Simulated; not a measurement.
# What PBE and PBE0 cost for MnO3Br

MnO3Br has 5 atoms, and is taken here with a charge of +1 and with spin multiplicity 2. A run at the PBE0-D4/def2-TZVP level (186 basis functions) took 22 s, on 4 threads of an Arm Neoverse V1, building on an earlier run.

Neighbour distances: Mn–Br 2.26 Å, Mn–O 1.53 Å. Single points, run with an electronic-structure code. Settings: def2-TZVP (186 functions); unrestricted; no search from other starts; started from an earlier run. Hardware for each run: 4 threads of an Arm Neoverse V1.
- PBE-D4: 33 s; energy −3949.74894 hartree
- r²SCAN-D4: 30 s; energy −3950.39900 hartree
- PBE0-D4: 22 s; energy −3949.69264 hartree

No ratio to PBE-D4 is drawn for r²SCAN-D4 or PBE0-D4, because of a start from an earlier run.

The PBE0-D4 run was launched with `dft run in.yaml --threads 4 --pin off --events-out ev --progress --plain --max-ram 3916MiB`.

Times are wall-clock times, each measured once on a host shared with other jobs, which makes it rough. The times of the program are those of a development build of December 2026. Results belong to these settings; their convergence is not shown here.
